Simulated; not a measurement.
GeSi2NH7: results and run times by method

GeSi2NH7 (SMILES [SiH3][NH][Ge][SiH3]) has 11 atoms, and is taken here as neutral and with spin multiplicity 1. A run at the CCSD(T)/def2-SVP level (117 basis functions) finished in 12 s, on 2 threads of an Arm Neoverse V2.

Neighbour distances include: Ge–Si 2.49 Å, Ge–N 1.84 Å, Si–N 1.76 Å, Si–H 1.49 to 1.50 Å. Single points, run with an electronic-structure code. Each run used 2 threads of an Arm Neoverse V2.

Method   Basis                       Energy (hartree)  Correlation energy (hartree)  Wall time  Notes
MP2      def2-TZVPP (261 functions)  −2712.51876       −0.70217                      7.5 s      20 frozen orbitals
CCSD(T)  def2-SVP (117 functions)    −2711.93631       −0.65969                      12 s       20 frozen orbitals

No cost ratio is given, since the runs differ in settings.

Another geometry was used too. Neighbour distances include: Ge–Si 2.44 Å, Ge–N 1.84 Å, Si–N 1.74 Å, Si–H 1.46 to 1.48 Å. Single point, run with an electronic-structure code. Settings: def2-SVP (117 functions); no search from other starts. r²SCAN-D4 took 2.4 s on 2 threads of an Arm Neoverse V2. Result: energy −2714.37304 hartree, HOMO–LUMO gap 2.56 eV.

The CCSD(T)/def2-SVP run was launched with:
    dft run input.yaml --threads 2 --pin off --max-ram 5220MiB --events-out events.jsonl --progress --plain --runs-dir runs

Times are wall-clock times, each measured once on a shared host, where other jobs can slow it. The program was a development build of December 2026, and later builds may differ in speed. Unless noted, its times include a search for a lower state from other starts. Results belong to these settings; their convergence is not shown here.
